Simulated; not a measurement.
What PBE and r²SCAN cost for KAl3Pb2

The system is a crystal of composition KAl3Pb2. A run at the r²SCAN level (6 atoms, 6×6×6 k mesh) took 27 s, on 1 thread of an Arm Neoverse V1. Every run below took under five minutes.

Cell: 6 atoms, space group R-3m, edges of 9.495 Å, angles of 29.3°, 30.14 Å³ per atom. Single points with forces and stress, computed with an electronic-structure code. Settings: a 6×6×6 k mesh; no spin polarisation. Each run used 1 thread of an Arm Neoverse V1.

Method  Basis        Gap (eV)  Pressure (GPa)  Largest force (eV/Å)  Wall time  Notes
PBE     PAW, 420 eV  none      0.0             0.002                 86 s       also bands on a path, DOS, Bader charges, populations and fields on a grid
r²SCAN  PAW, 500 eV  none      −1.2            0.161                 27 s

No cost ratio is given, since the runs differ in settings.

The r²SCAN run was launched with:
    dft run input.yaml --threads 1 --pin off --max-ram 2560MiB --backend cpu --events-out ev --progress --plain --runs-dir out

Times are wall-clock times, each measured once on a shared host, where other jobs can slow it. The program was a development build of December 2026, and later builds may differ in speed. Results belong to these settings; their convergence is not shown here.
